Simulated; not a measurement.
# The cost of calculations on SiNH4

SiNH4 has 6 atoms, and is taken here with a charge of +1 and with spin multiplicity 1. A run at the CCSD(T)/def2-TZVPP level (129 basis functions) finished in 4.0 s, on 2 threads of an AMD EPYC 7R13 (Zen 3). Every run below took under ten seconds.

Neighbour distances: Si–N 1.98 Å, Si–H 1.52 Å, N–H 1.02 Å. Single points, computed with an electronic-structure code. Settings: def2-TZVPP (129 functions). Each one ran with 2 threads of an AMD EPYC 7R13 (Zen 3).
- PBE-D4: 0.65 s; energy −346.16133 hartree
- r²SCAN-D4: 1.2 s; energy −346.31438 hartree
- B3LYP-D4: 1.4 s; energy −346.41142 hartree
- PBE0-D4: 0.80 s; energy −346.19252 hartree, HOMO–LUMO gap 4.38 eV
- ωB97M-V: 2.4 s; energy −346.33513 hartree
- CCSD(T) (6 frozen orbitals): 4.0 s; energy −345.82983 hartree, correlation energy −0.35778 hartree

On like hardware and at like settings, ωB97M-V took about 1.9 times as long as r²SCAN-D4, and CCSD(T) about 3.2 times. No ratio to r²SCAN-D4 is drawn for PBE0-D4, because of a very short run.

The CCSD(T) run was launched with `dft run in.yaml --threads 2 --pin off --events-out ev --progress --plain --max-ram 4352MiB`.

Each time is the wall time of a single run on a host shared with other jobs, which makes it rough. The program was a development build of December 2026, and later builds may differ in speed. Unless noted, its times include a search for a lower state from other starts. Results belong to these settings; their convergence is not shown here.
